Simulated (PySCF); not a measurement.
CH5ClFN at 2 levels of theory: results, times and hardware

CH5ClFN has 9 atoms, and is taken here as neutral and with spin multiplicity 1. An NMR calculation at the PBE0/pcSseg-2 level (221 basis functions) took 20 s in PySCF, on 1 thread of an Intel Xeon 6975P-C (Granite Rapids). Every run below took under a minute.

Neighbour distances include: Cl–F 1.76 Å, N–Cl 2.16 Å, C–N 1.45 Å, N–H 1.02 Å. TDDFT calculation with polarisability, computed with PySCF 2.14.0 (with in-house routines). Settings: def2-SVPD (130 functions); density fitting. CAM-B3LYP (6 singlets and 2 triplets) took 8.7 s on 1 thread of an Intel Xeon 6975P-C (Granite Rapids). Result: lowest singlet excitation 4.91 eV, HOMO–LUMO gap 9.59 eV.

The geometry is the same as above. NMR calculation with field gradients, run with PySCF 2.14.0 (with in-house routines). Settings: pcSseg-2 (221 functions); density fitting. PBE0 took 20 s on 1 thread of an Intel Xeon 6975P-C (Granite Rapids). Result: mean C shielding 151.7 ppm, mean H shielding 29.15 ppm, HOMO–LUMO gap 7.06 eV.

Times are wall-clock times, each measured once on a shared host, where other jobs can slow it. Results belong to these settings; their convergence is not shown here.
